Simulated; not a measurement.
# Zn6O5: results and run times by method

Zn6O5 has 11 atoms, and is taken here as neutral and with spin multiplicity 1. A run at the MP2/def2-SVP level (256 basis functions) finished in 9.0 s, on 4 threads of an Intel Xeon 6975P-C (Granite Rapids), building on an earlier run. Every run below took under a minute.

Neighbour distances: Zn–Zn 2.31 to 3.05 Å, Zn–O 1.76 to 1.78 Å. Single points, run with an electronic-structure code. Settings: no search from other starts. Hardware for each run: 4 threads of an Intel Xeon 6975P-C (Granite Rapids).

| Method | Basis | Energy (hartree) | Correlation energy (hartree) | HOMO–LUMO gap (eV) | Wall time | Notes |
| --- | --- | --- | --- | --- | --- | --- |
| PBE-D4 | def2-TZVP (443 functions) | −11050.92010 | – | 3.24 | 8.0 s | started from an earlier run |
| r²SCAN-D4 | def2-TZVP (443 functions) | −11052.63390 | – | 3.58 | 13 s | started from an earlier run |
| HF | 6-31G (207 functions) | −11039.34060 | – | 9.66 | 4.4 s |  |
| B3LYP-D4 | def2-TZVP (443 functions) | −11053.18124 | – | 4.94 | 20 s | started from an earlier run |
| PBE0-D4 | def2-TZVP (443 functions) | −11050.98155 | – | 5.32 | 22 s | started from an earlier run |
| MP2 | def2-SVP (256 functions) | −11042.24533 | −2.77495 | – | 9.0 s | 59 frozen orbitals; started from an earlier run |

No ratio to PBE-D4/def2-TZVP is drawn for the higher levels, because of different settings or a start from an earlier run.

The MP2/def2-SVP run was launched with `dft run in.yaml --threads 4 --pin off --events-out ev --progress --plain --max-ram 6963MiB`.

Times are wall-clock times, each measured once on a host shared with other jobs, which makes it rough. The times of the program are those of a development build of December 2026. The results hold for the settings shown, and need not be converged.
